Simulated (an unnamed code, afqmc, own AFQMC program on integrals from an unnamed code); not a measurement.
# How long does CCSD(T) take for MoH2SO2F?

MoH2SO2F has 7 atoms, and is taken here as neutral and with spin multiplicity 2. A run at the CCSD(T)/def2-QZVPP level (382 basis functions) finished in 2.9 min in the unnamed code, on one NVIDIA H100 GPU and 1 thread of an AMD EPYC 7R13 (Zen 3).

Neighbour distances: Mo–S 2.10 Å, Mo–F 1.87 Å, Mo–O 1.85 to 1.87 Å, O–H 0.97 Å. Single points, run with the unnamed code. Settings: unrestricted; core potential. Each one ran with one NVIDIA H100 GPU and 1 thread of an AMD EPYC 7R13 (Zen 3).

| Method | Basis | Energy (hartree) | Correlation energy (hartree) | Wall time | Notes |
| --- | --- | --- | --- | --- | --- |
| PBE | def2-TZVP (182 functions) | −717.80212 | – | 3.3 s |  |
| r²SCAN | def2-TZVP (182 functions) | −718.08550 | – | 6.5 s |  |
| B3LYP | def2-TZVP (182 functions) | −718.21397 | – | 2.6 s |  |
| PBE0 | def2-TZVP (182 functions) | −717.76165 | – | 2.6 s |  |
| ωB97M-V | def2-TZVP (182 functions) | −717.97731 | – | 6.5 s |  |
| B2PLYP | def2-TZVP (182 functions) | −717.71974 | – | 5.5 s | 12 frozen orbitals |
| CCSD(T) | def2-TZVPP (219 functions) | −716.83401 | −1.19868 | 23 s | 12 frozen orbitals |
| CCSD(T) | def2-QZVPP (382 functions) | −716.94743 | −1.28440 | 2.9 min | 12 frozen orbitals |

No ratio to PBE/def2-TZVP is drawn for the higher levels, because of different settings or searches for a lower state. ⟨S²⟩ of the unrestricted determinant reaches 1.33, against 0.75 for a pure spin state. The T1 diagnostic reaches 0.060, so coupled cluster is less dependable here than usual.

The geometry is the same as above. Single point, computed with afqmc (an in-house AFQMC program). Settings: def2-SVP (101 functions); unrestricted; 33 correlated electrons; integrals made beforehand. AFQMC/CISD (phaseless, with the CISD trial state; statistical error 1.02 millihartree) result: energy −716.08719 hartree.

The CCSD(T)/def2-QZVPP run was launched with `dft run in.yaml --threads 1 --pin off --events-out ev --progress --plain --max-ram 24576MiB --backend cuda --devices 0, --max-vram 18GiB`.

Times are wall-clock times, each measured once on a shared host, where other jobs can slow it. Other jobs may have used the GPU too. The unnamed code was a development build of December 2026, and later builds may differ in speed. Unless noted, its times include a search for a lower state from other starts. Results belong to these settings; their convergence is not shown here.
